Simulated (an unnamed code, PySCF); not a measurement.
# C4H5N: results and run times by method

C4H5N (SMILES C#CCC=N) has 10 atoms, and is taken here as neutral and with spin multiplicity 1.

Neighbour distances: C–N 1.25 Å, C–C 1.20 to 1.51 Å, N–H 1.02 Å, C–H 1.05 to 1.10 Å. Single points, computed with the unnamed code. Hardware for each run: 4 threads of an Intel Xeon Platinum 8259CL (Cascade Lake).
- r²SCAN-D4 (def2-SVP, 95 functions; no search from other starts): 1.1 s; energy −209.80098 hartree
- HF (STO-3G, 30 functions): 0.18 s; energy −206.12823 hartree

No cost ratio is given, since the runs differ in settings.

Another geometry was used too. Neighbour distances: C–N 1.25 Å, C–C 1.20 to 1.50 Å, N–H 0.99 Å, C–H 1.07 to 1.20 Å. The geometry need not be a minimum. NMR calculation, computed with PySCF 2.14.0 (with in-house routines). Settings: pcSseg-1 (110 functions); density fitting; PBE0. Result: mean C shielding 91.5 ppm, mean H shielding 25.95 ppm, HOMO–LUMO gap 7.15 eV.

The r²SCAN-D4/def2-SVP run was launched with `dft run input.yaml --threads 4 --pin off --max-ram 8700MiB --events-out events.jsonl --progress --plain --runs-dir runs`.

Each time is the wall time of a single run on a shared host, where other jobs can slow it. The unnamed code was a development build of December 2026, and later builds may differ in speed. Unless noted, its times include a search for a lower state from other starts. The results hold for the settings shown, and need not be converged.
